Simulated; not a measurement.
# Timings for TlGaBr4: PBE and r²SCAN

The system is a periodic cell of composition TlGaBr4. A run at the r²SCAN level (6 atoms, 4×4×4 k mesh) needed 7.4 min, on 1 thread of an Arm Neoverse V2. Every run below took under ten minutes.

Cell: 6 atoms, space group P1, edges of 6.351, 5.944 and 7.336 Å, angles of 70.2°, 91.5° and 89°, 43.41 Å³ per atom. Single points, computed with an electronic-structure code. Settings: a 4×4×4 k mesh; no spin polarisation. Hardware for each run: 1 thread of an Arm Neoverse V2.
- PBE (plane waves to 420 eV with PAW; started from an earlier run; also analysis of states): 44 s; gap 3.48 eV
- r²SCAN (plane waves to 500 eV with PAW; also forces, stress, bands on a path, DOS, Bader charges, populations and fields on a grid): 7.4 min; gap 3.98 eV, pressure −0.9 GPa, largest force 0.250 eV/Å

No ratio is drawn from the two times, since the runs differ in settings.

The r²SCAN run was launched with `dft run input.yaml --threads 1 --pin off --max-ram 2560MiB --backend cpu --events-out ev --progress --plain --runs-dir out`.

Times are wall-clock times, each measured once on a host shared with other jobs, which makes it rough. The times of the program are those of a development build of December 2026. Gaps are read on the k mesh, which can miss the band edges. The results hold for the settings shown, and need not be converged.
